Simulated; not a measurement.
# AlBSiNH3 at 2 levels of theory: results, times and hardware

AlBSiNH3 has 7 atoms, and is taken here as neutral and with spin multiplicity 1. A run at the r²SCAN-D4/def2-SVP level (79 basis functions) finished in 0.91 s, on 2 threads of an Intel Xeon 6975P-C (Granite Rapids). Every run below took under ten seconds.

Neighbour distances include: Al–Si 2.61 Å, Al–N 1.82 Å, B–Si 1.94 Å, Al–B 2.40 Å. Single points, run with an electronic-structure code. Hardware for each run: 2 threads of an Intel Xeon 6975P-C (Granite Rapids).

| Method | Basis | Energy (hartree) | HOMO–LUMO gap (eV) | Wall time | Notes |
| --- | --- | --- | --- | --- | --- |
| r²SCAN-D4 | def2-SVP (79 functions) | −612.91881 | 1.80 | 0.91 s | no search from other starts |
| HF | STO-3G (31 functions) | −604.37846 | – | 0.12 s |  |

No cost ratio is given, since the runs differ in settings.

The r²SCAN-D4/def2-SVP run was launched with `dft run input.yaml --threads 2 --pin off --max-ram 4350MiB --events-out events.jsonl --progress --plain --runs-dir runs`.

Times are wall-clock times, each measured once on a host shared with other jobs, which makes it rough. The times of the program are those of a development build of December 2026. Unless noted, its times include a search for a lower state from other starts. Results belong to these settings; their convergence is not shown here.
